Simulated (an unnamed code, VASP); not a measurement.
# InGaP2: results and run times by method

The system is an interface cell of composition InGaP2. A run at the HSE06 level (4 atoms, 4×4×2 k mesh) took 25 min in VASP, with 1 MPI rank on an Intel Xeon.

Cell: 4 atoms, edges of 4.156, 4.156 and 5.437 Å, angles of 90°. Single points with forces and stress, computed with VASP 6.6.1. Settings: plane waves to 400 eV with PAW (Ga_d, In_d, P); no spin polarisation.
- PBEsol (6×6×4 mesh): 69 s with 1 MPI rank on an AMD EPYC (Zen 4); gap 0.60 eV, largest force 0.006 eV/Å
- HSE06 (4×4×2 mesh): 25 min with 1 MPI rank on an Intel Xeon; gap 1.42 eV, largest force 0.014 eV/Å

No ratio is drawn from the two times, since the runs differ in hardware and settings. The time of HSE06 includes a first step with PBE, which took 14 s.

The cell is the same as above. Single point with forces, populations and analysis of states, run with the unnamed code. Settings: plane waves to 420 eV with PAW; a 4×4×2 k mesh; no spin polarisation. HSE06 result: gap 1.43 eV, largest force 0.016 eV/Å.

Each step of the HSE06 (VASP) run was launched with `mpirun -np 1 vasp_std > vasp.out`.

Each time is the wall time of a single run on a host shared with other jobs, which makes it rough. Gaps lie between the cell's highest filled and lowest empty level on the k mesh. Results belong to these settings; their convergence is not shown here.
